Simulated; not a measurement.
How long does CCSD(T) take for Rb2Br?

Rb2Br has 3 atoms, and is taken here as neutral and with spin multiplicity 2. A run at the CCSD(T)/def2-TZVPD level (123 basis functions) needed 19 s, on 4 threads of an Arm Neoverse V2, building on an earlier run. Every run below took under a minute.

Neighbour distances: Rb–Rb 4.40 Å, Rb–Br 3.20 Å. Single points, computed with an electronic-structure code. Settings: unrestricted; no search from other starts; core potential; started from an earlier run. Each run used 4 threads of an Arm Neoverse V2.

Method        Basis                       Energy (hartree)  Correlation energy (hartree)  Dipole (D)  Wall time  Notes
BLYP-D4       def2-TZVP (114 functions)   −2622.40614       –                             –           3.1 s
PBE-D4        def2-TZVP (114 functions)   −2622.05528       –                             –           2.6 s
r²SCAN-D4     def2-TZVP (114 functions)   −2622.45933       –                             –           6.0 s
HF            def2-TZVP (114 functions)   −2620.13568       –                             –           0.85 s
B3LYP-D4      def2-TZVP (114 functions)   −2622.50355       –                             –           3.0 s
CAM-B3LYP-D4  def2-TZVP (114 functions)   −2622.52585       –                             –           3.4 s
HSE06-D4      def2-TZVP (114 functions)   −2622.14783       –                             3.10        3.3 s      also forces
MP2           def2-TZVP (114 functions)   −2620.55523       −0.41955                      –           1.1 s      9 frozen orbitals
RPA@PBE       def2-TZVP (114 functions)   −2620.76310       −0.64984                      –           3.4 s      9 frozen orbitals
CCSD(T)       def2-TZVPD (123 functions)  −2620.58831       −0.45198                      –           19 s       9 frozen orbitals

No ratio to PBE-D4/def2-TZVP is drawn for the higher levels, because of different settings or a start from an earlier run.

The CCSD(T)/def2-TZVPD run was launched with:
    dft run in.yaml --threads 4 --pin off --events-out ev --progress --plain --max-ram 3916MiB

Each time is the wall time of a single run on a host shared with other jobs, which makes it rough. The program was a development build of December 2026, and later builds may differ in speed. The results hold for the settings shown, and need not be converged.
